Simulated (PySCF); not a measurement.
# What CAM-B3LYP and PBE0 cost for C4H12Ge2

C4H12Ge2 (SMILES [GeH3][GeH2][CH]1CCC1) has 18 atoms, and is taken here as neutral and with spin multiplicity 1. An NMR calculation at the PBE0/pcSseg-1 level (210 basis functions) took 73 s in PySCF, on 1 thread of an Arm Neoverse N1. Every run below took under five minutes.

Neighbour distances include: Ge–Ge 2.43 Å, Ge–C 1.96 Å, C–C 1.54 to 1.55 Å, Ge–H 1.54 Å. NMR calculations, run with PySCF 2.14.0 (with in-house routines). Settings: pcSseg-1 (210 functions); density fitting. Each one ran with 1 thread of an Arm Neoverse N1.
- CAM-B3LYP: 97 s; mean C shielding 159.6 ppm, mean H shielding 28.63 ppm, HOMO–LUMO gap 10.52 eV
- PBE0 (continuum solvent, dimethylsulfoxide): 73 s; mean C shielding 161.3 ppm, mean H shielding 28.49 ppm, HOMO–LUMO gap 8.23 eV

No cost ratio is given, since the runs differ in settings.

Times are wall-clock times, each measured once on a host shared with other jobs, which makes it rough. The results hold for the settings shown, and need not be converged.
